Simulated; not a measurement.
# How long does B3LYP5 take for C4H8O4Sn?

C4H8O4Sn has 17 atoms, and is taken here with a charge of −1 and with spin multiplicity 2. A run at the B3LYP5/def2-mTZVPP level (248 basis functions) needed 10 s, on 5 threads of an AMD EPYC 7R13 (Zen 3). Every run below took under five minutes.

Neighbour distances include: Sn–O 2.14 to 2.29 Å, Sn–C 2.58 Å, C–O 1.25 to 1.28 Å, C–C 1.49 Å. Single points, computed with an electronic-structure code. Settings: core potential. Each run used 5 threads of an AMD EPYC 7R13 (Zen 3).
- PBEsol-D3(BJ)-ATM (def2-mTZVPP, 248 functions; unrestricted; also forces): 19 s; energy −670.24498 hartree
- B97M-V (def2-SVP, 178 functions; restricted open-shell; also forces): 1.7 min; energy −672.01600 hartree
- B3LYP5 (def2-mTZVPP, 248 functions; unrestricted; no search from other starts): 10 s; energy −672.39023 hartree

No ratio to PBEsol-D3(BJ)-ATM/def2-mTZVPP is drawn for B97M-V/def2-SVP or B3LYP5/def2-mTZVPP, since the runs differ in settings.

The B3LYP5/def2-mTZVPP run was launched with `dft run in.yaml --threads 5 --pin off --events-out ev --progress --plain --max-ram 66560MiB --backend cpu`.

Each time is the wall time of a single run on a shared host, where other jobs can slow it. The times of the program are those of a development build of December 2026. Unless noted, its times include a search for a lower state from other starts. The results hold for the settings shown, and need not be converged.
